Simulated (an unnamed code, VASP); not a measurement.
# BAs: results and run times by method

The system is a crystal of composition BAs. A run at the G₀W₀@PBE level (4 atoms, 6×6×2 k mesh) took 18 min in the unnamed code, on 2 threads of an Arm Neoverse V1.

Cell: 4 atoms, space group P6_3/mmc, edges of 3.366, 3.366 and 8.745 Å, angles of 90°, 90° and 120°, 21.45 Å³ per atom. Single points, computed with the unnamed code. Settings: no spin polarisation.

| Method | Basis | k mesh | Gap (eV) | Pressure (GPa) | Wall time | Hardware | Notes |
| --- | --- | --- | --- | --- | --- | --- | --- |
| PBE | PAW, 420 eV | 12×12×4 | 0.73 | 1.5 | 5.6 s | 2 threads, Arm Neoverse N1 | also forces, stress and bands on a path |
| PBEsol | PAW, 420 eV | 6×6×2 | 0.72 | −0.3 | 1.2 s | 4 threads, Arm Neoverse N1 | also forces and stress |
| r²SCAN | PAW, 500 eV | 9×9×4 | 0.95 | 0.0 | 8.9 s | 2 threads, Arm Neoverse N1 | also forces and stress |
| HSE06 | PAW, 420 eV | 6×6×2 | 1.13 | −0.1 | 24 s | 4 threads, Arm Neoverse N1 | also forces and stress |
| G₀W₀@HSE06 | PAW, 420 eV | 6×6×2 | 1.30 | – | 8.3 min | 2 threads, Arm Neoverse V1 | 322 empty bands; screening to 140 eV; contour deformation |
| G₀W₀@PBE | PAW, 420 eV | 6×6×2 | 1.09 | – | 18 min | 2 threads, Arm Neoverse V1 | 592 empty bands; screening to 210 eV; contour deformation |
| G₀W₀@r²SCAN | PAW, 500 eV | 6×6×2 | 1.17 | – | 4.4 min | 2 threads, Arm Neoverse V1 | 322 empty bands; screening to 140 eV; contour deformation |

At the same numerical settings on the same kind of machine, HSE06 took about 20 times as long as PBEsol. No ratio to PBEsol is drawn for the other higher levels, since the runs differ in hardware and settings. From PBEsol to HSE06 the gap goes from 0.72 to 1.13 eV. The 1.30 eV of G₀W₀@HSE06 is a quasiparticle gap; its starting point has 1.13 eV.

The cell is the same as above. Single points with forces and stress, run with VASP 6.6.1. Settings: plane waves to 520 eV with PAW (As, B); no spin polarisation.

| Method | k mesh | Gap (eV) | Pressure (GPa) |
| --- | --- | --- | --- |
| PBE | 12×12×4 | 0.72 | 2.1 |
| r²SCAN | 12×12×4 | 0.95 | 0.2 |
| HSE06 | 6×6×2 | 1.14 | −0.1 |

The gap is 0.23 eV wider with r²SCAN than with PBE.

Starting cell: 4 atoms, space group P6_3/mmc, edges of 3.362, 3.362 and 8.668 Å, angles of 90°, 90° and 120°, 21.22 Å³ per atom. Relaxation of cell and atoms, run with the unnamed code. Further output: fields on a grid. Settings: plane waves to 500 eV with PAW; a 12×12×4 k mesh; no spin polarisation. r²SCAN+rVV10 took 42 s on 2 threads of an Arm Neoverse V2. Result: relaxed volume 19.96 Å³/atom, gap 0.85 eV.

The G₀W₀@PBE run was launched with `dft run input.yaml --threads 2 --pin off --max-ram 3686MiB --backend cpu --events-out ev --progress --plain --runs-dir out`.

Each time is the wall time of a single run on a shared host, where other jobs can slow it. The times of the unnamed code are those of a development build of December 2026. Gaps are read on the k mesh, which can miss the band edges. The results hold for the settings shown, and need not be converged.
